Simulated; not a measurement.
The cost of calculations on CH4BrSi

CH4BrSi has 7 atoms, and is taken here with a charge of +1 and with spin multiplicity 1. A run at the CCSD(T)/def2-TZVPP level (177 basis functions) needed 53 s, on 2 threads of an Arm Neoverse V2. Every run below took under a minute.

Neighbour distances include: Si–Br 2.33 Å, C–Br 2.03 Å, Si–C 1.84 Å, Si–H 1.47 Å. Single points, computed with an electronic-structure code. Settings: def2-TZVPP (177 functions). Each run used 2 threads of an Arm Neoverse V2.

Method     Energy (hartree)  Correlation energy (hartree)  HOMO–LUMO gap (eV)  Wall time  Notes
PBE-D4     −2903.29158       –                             –                   2.1 s
r²SCAN-D4  −2903.81340       –                             –                   3.6 s
B3LYP-D4   −2903.93808       –                             –                   3.2 s
PBE0-D4    −2903.41405       –                             7.59                3.1 s
ωB97M-V    −2903.68812       –                             –                   9.0 s
CCSD(T)    −2901.89388       −0.60604                      –                   53 s       15 frozen orbitals

At the same numerical settings on the same kind of machine, r²SCAN-D4 took about 1.7 times as long as PBE-D4, ωB97M-V about 4.2 times and CCSD(T) about 24 times.

The CCSD(T) run was launched with:
    dft run in.yaml --threads 2 --pin off --events-out ev --progress --plain --max-ram 4352MiB

Times are wall-clock times, each measured once on a host shared with other jobs, which makes it rough. The program was a development build of December 2026, and later builds may differ in speed. Unless noted, its times include a search for a lower state from other starts. The results hold for the settings shown, and need not be converged.
